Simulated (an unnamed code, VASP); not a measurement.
# Cs2CaH4: PBEsol and r²SCAN

The system is a crystal of composition Cs2CaH4. A relaxation of cell and atoms at the r²SCAN+rVV10 level (7 atoms, 4×4×6 k mesh) finished in 43 min in VASP, with 1 MPI rank on an AMD EPYC (Zen 5).

Starting cell: 7 atoms, space group Cmmm, edges of 7.384, 7.384 and 3.815 Å, angles of 90°, 90° and 105°, 28.70 Å³ per atom. Relaxation of cell and atoms, computed with VASP 6.6.1. Settings: plane waves to 550 eV with PAW (Ca_sv, Cs_sv, H); a 4×4×6 k mesh; no spin polarisation. r²SCAN+rVV10 took 43 min with 1 MPI rank on an AMD EPYC (Zen 5). Result: relaxed volume 29.59 Å³/atom, gap 2.37 eV.

The time of r²SCAN+rVV10 includes a first relaxation with PBE, which took 5.5 min.

Starting cell: 7 atoms, space group Cmmm, edges of 6.724, 6.724 and 3.857 Å, angles of 90°, 90° and 109.6°, 23.47 Å³ per atom. Relaxation of cell and atoms, run with the unnamed code. Further output: fields on a grid. Settings: plane waves to 420 eV with PAW; a 4×4×6 k mesh; no spin polarisation; PBEsol. Result: relaxed volume 28.70 Å³/atom, gap 2.14 eV.

Each step of the r²SCAN+rVV10 run was launched with `mpirun -np 1 vasp_std > vasp.out`.

Times are wall-clock times, each measured once on a host shared with other jobs, which makes it rough. The unnamed code was a development build of December 2026. Gaps are read on the k mesh, which can miss the band edges. Results belong to these settings; their convergence is not shown here.
